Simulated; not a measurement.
# GaC52: results and run times by method

The system is a supercell of composition GaC52 with a charge of −1 per cell. A run at the HSE06 level (53 atoms, 1×1×1 shifted k mesh) took 58 s, on one NVIDIA H100 GPU and 2 threads of an AMD EPYC 7R13 (Zen 3), building on an earlier run. Every run below took under a minute.

Cell: 53 atoms, edges of 7.577 Å, angles of 60°, 5.80 Å³ per atom. Single points with forces, computed with an electronic-structure code. Settings: spin-polarised; total moment held. Each run used one NVIDIA H100 GPU and 2 threads of an AMD EPYC 7R13 (Zen 3).

| Method | Basis | k mesh | Gap (eV) | Largest force (eV/Å) | Net moment (μB) | Wall time | Notes |
| --- | --- | --- | --- | --- | --- | --- | --- |
| r²SCAN | PAW (an earlier set), 500 eV | 2×2×2 shifted | none | 0.146 | 2.00 | 15 s |  |
| HSE06 | PAW (an earlier set), 420 eV | 1×1×1 shifted | – | 0.425 | – | 58 s | started from an earlier run; also populations, field gradients and analysis of states |

No ratio is drawn from the two times, since the runs differ in settings. At one k point in this cell, the results of HSE06 may be off.

Times are wall-clock times, each measured once on a host shared with other jobs, which makes it rough. Other jobs may have used the GPU too. The times of the program are those of a development build of December 2026. With spin, its times can include a search for a lower state. The 1×1×1 and 2×2×2 meshes are coarse, and a denser one would cost more. Results belong to these settings; their convergence is not shown here.
